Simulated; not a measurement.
# Si8H20O26: results and run times by method

Si8H20O26 has 54 atoms, and is taken here as neutral and with spin multiplicity 3, which need not be its ground state. A run at the PBE0-D4/def2-SVP level (608 basis functions) took 29 s, on one NVIDIA H100 GPU and 2 threads of an AMD EPYC 7R13 (Zen 3). Every run below took under a minute.

Neighbour distances: Si–O 1.62 to 2.04 Å, O–H 0.97 to 1.01 Å. No bond of normal length joins Si7H16O22 and SiH4O4, which come within 1.76 Å. Single points, computed with an electronic-structure code. Settings: no search from other starts. Each run used one NVIDIA H100 GPU and 2 threads of an AMD EPYC 7R13 (Zen 3).

| Method | Basis | Energy (hartree) | Wall time | Notes |
| --- | --- | --- | --- | --- |
| PBE-D4 | def2-SVP (608 functions) | −4279.85312 | 21 s | unrestricted; density fitting; started from an earlier run |
| r²SCAN-D3(BJ)-ATM | 6-31G (378 functions) | −4282.79021 | 53 s | restricted open-shell |
| PBE0-D4 | def2-SVP (608 functions) | −4280.00508 | 29 s | unrestricted; density fitting |

No ratio to PBE-D4/def2-SVP is drawn for r²SCAN-D3(BJ)-ATM/6-31G or PBE0-D4/def2-SVP, since the runs differ in settings.

The PBE0-D4/def2-SVP run was launched with `dft run in.yaml --threads 2 --pin off --events-out ev --progress --plain --max-ram 22528MiB --backend cuda --devices 0, --max-vram 18GiB`.

Times are wall-clock times, each measured once on a shared host, where other jobs can slow it. Other jobs may have used the GPU too. The program was a development build of December 2026, and later builds may differ in speed. The results hold for the settings shown, and need not be converged.
